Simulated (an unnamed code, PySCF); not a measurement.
# What r²SCAN and CCSD(T) cost for C6H9ClS

C6H9ClS (SMILES CC1CC(Cl)CC1=S) has 17 atoms, and is taken here as neutral and with spin multiplicity 1. A run at the CCSD(T)/def2-SVP level (165 basis functions) needed 56 s in the unnamed code, on 4 threads of an Arm Neoverse V2.

Neighbour distances: C–Cl 1.83 Å, C–S 1.62 Å, C–C 1.52 to 1.54 Å, C–H 1.10 to 1.11 Å. Single points, computed with the unnamed code. Each one ran with 4 threads of an Arm Neoverse V2.

| Method | Basis | Energy (hartree) | Correlation energy (hartree) | Wall time | Notes |
| --- | --- | --- | --- | --- | --- |
| MP2 | def2-TZVPP (396 functions) | −1090.94208 | −1.36781 | 16 s | 16 frozen orbitals |
| CCSD(T) | def2-SVP (165 functions) | −1090.24216 | −1.21489 | 56 s | 16 frozen orbitals |

No cost ratio is given, since the runs differ in settings.

Another geometry was used too. Neighbour distances: C–Cl 1.80 Å, C–S 1.62 Å, C–C 1.50 to 1.53 Å, C–H 1.09 to 1.10 Å. NMR calculation, computed with PySCF 2.14.0 (with in-house routines). Settings: def2-SVP (165 functions); density fitting; ωB97X. Result: mean C shielding 113.4 ppm, mean H shielding 29.46 ppm, HOMO–LUMO gap 8.85 eV.

Neighbour distances: C–Cl 1.80 Å, C–S 1.62 Å, C–C 1.50 to 1.53 Å, C–H 1.09 to 1.10 Å. Single point, run with the unnamed code. Settings: def2-SVP (165 functions); no search from other starts. r²SCAN-D4 took 2.5 s on 4 threads of an Arm Neoverse V2. Result: energy −1091.81036 hartree.

The CCSD(T)/def2-SVP run was launched with `dft run input.yaml --threads 4 --pin off --max-ram 7830MiB --events-out events.jsonl --progress --plain --runs-dir runs`.

Each time is the wall time of a single run on a host shared with other jobs, which makes it rough. The unnamed code was a development build of December 2026, and later builds may differ in speed. Unless noted, its times include a search for a lower state from other starts. Results belong to these settings; their convergence is not shown here.
